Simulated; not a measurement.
The cost of calculations on C6H9N

C6H9N has 16 atoms, and is taken here with a charge of +1 and with spin multiplicity 2. A run at the CCSD(T)/def2-TZVPP level (343 basis functions) took 2.3 min, on one NVIDIA H100 GPU and 2 threads of an AMD EPYC 7R13 (Zen 3). Every run below took under five minutes.

Neighbour distances: C–N 1.15 Å, C–C 1.46 to 1.55 Å, C–H 1.09 Å. Single points, computed with an electronic-structure code. Settings: unrestricted. Hardware for each run: one NVIDIA H100 GPU and 2 threads of an AMD EPYC 7R13 (Zen 3).

Method     Basis                       Energy (hartree)  Correlation energy (hartree)  Wall time  Notes
PBE-D4     def2-TZVPP (343 functions)  −288.14847        –                             42 s
r²SCAN-D4  def2-TZVPP (343 functions)  −288.34245        –                             51 s
B3LYP-D4   def2-TZVPP (343 functions)  −288.52937        –                             40 s
PBE0-D4    def2-TZVPP (343 functions)  −288.16338        –                             37 s
ωB97M-V    def2-TZVPP (343 functions)  −288.36220        –                             22 s
B2PLYP     def2-TZVPP (343 functions)  −288.23169        –                             39 s       7 frozen orbitals
MP2        def2-QZVPP (669 functions)  −287.82266        −1.19010                      70 s       7 frozen orbitals
CCSD(T)    def2-TZVPP (343 functions)  −287.86082        −1.24078                      2.3 min    7 frozen orbitals

No ratio to PBE-D4/def2-TZVPP is drawn for the higher levels, because of different settings or searches for a lower state. The T1 diagnostic reaches 0.047, so coupled cluster is less dependable here than usual. A busy host probably lengthened the runs of PBE-D4/def2-TZVPP and CCSD(T)/def2-TZVPP.

The CCSD(T)/def2-TZVPP run was launched with:
    dft run in.yaml --threads 2 --pin off --events-out ev --progress --plain --max-ram 32768MiB --backend cuda --devices 0, --max-vram 18GiB

Each time is the wall time of a single run on a host shared with other jobs, which makes it rough. Other jobs may have used the GPU too. The program was a development build of December 2026, and later builds may differ in speed. Unless noted, its times include a search for a lower state from other starts. Results belong to these settings; their convergence is not shown here.
